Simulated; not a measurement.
# SrZr5O: results and run times by method

The system is a crystal of composition SrZr5O. A run at the r²SCAN level (7 atoms, 8×8×4 k mesh) needed 93 s, on 1 thread of an Intel Xeon at 2.5 GHz (Skylake/Cascade Lake). Every run below took under five minutes.

Cell: 7 atoms, space group P4/mmm, edges of 3.771, 3.771 and 10.830 Å, angles of 90°, 22.00 Å³ per atom. Single points with forces and stress, run with an electronic-structure code. Settings: no spin polarisation. Hardware for each run: 1 thread of an Intel Xeon at 2.5 GHz (Skylake/Cascade Lake).
- PBE (plane waves to 420 eV with PAW; 6×6×2 mesh): 21 s; no gap, pressure 0.1 GPa, largest force 0.040 eV/Å
- r²SCAN (plane waves to 500 eV with PAW; 8×8×4 mesh): 93 s; no gap, pressure −0.1 GPa, largest force 0.115 eV/Å

No ratio is drawn from the two times, since the runs differ in settings.

The r²SCAN run was launched with `dft run input.yaml --threads 1 --pin off --max-ram 2560MiB --backend cpu --events-out ev --progress --plain --runs-dir out`.

Each time is the wall time of a single run on a host shared with other jobs, which makes it rough. The program was a development build of December 2026, and later builds may differ in speed. Results belong to these settings; their convergence is not shown here.
